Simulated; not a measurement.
What r²SCAN and CCSD(T) cost for C5H8FNO

C5H8FNO (SMILES CC(=N)C(O)=C(C)F) has 16 atoms, and is taken here as neutral and with spin multiplicity 1. A run at the CCSD(T)/def2-SVP level (152 basis functions) finished in 2.5 min, on 2 threads of an Intel Xeon at 2.5 GHz (Skylake/Cascade Lake). Every run below took under five minutes.

Neighbour distances include: C–F 1.36 Å, C–O 1.35 Å, C–N 1.28 Å, C–C 1.35 to 1.50 Å. Single points, run with an electronic-structure code. Each run used 2 threads of an Intel Xeon at 2.5 GHz (Skylake/Cascade Lake).

Method   Basis                       Energy (hartree)  Correlation energy (hartree)  Wall time  Notes
MP2      def2-TZVPP (360 functions)  −424.39828        −1.51258                      51 s       8 frozen orbitals
CCSD(T)  def2-SVP (152 functions)    −423.70274        −1.31143                      2.5 min    8 frozen orbitals

No cost ratio is given, since the runs differ in settings.

Another geometry was used too. Neighbour distances include: C–F 1.37 Å, C–O 1.37 Å, C–N 1.27 Å, C–C 1.34 to 1.50 Å. Single point, computed with an electronic-structure code. Settings: def2-SVP (152 functions); no search from other starts. r²SCAN-D4 took 6.0 s on 2 threads of an Intel Xeon at 2.5 GHz (Skylake/Cascade Lake). Result: energy −424.58976 hartree, HOMO–LUMO gap 3.67 eV.

The CCSD(T)/def2-SVP run was launched with:
    dft run input.yaml --threads 2 --pin off --max-ram 5220MiB --events-out events.jsonl --progress --plain --runs-dir runs

Each time is the wall time of a single run on a shared host, where other jobs can slow it. The program was a development build of December 2026, and later builds may differ in speed. Unless noted, its times include a search for a lower state from other starts. Results belong to these settings; their convergence is not shown here.
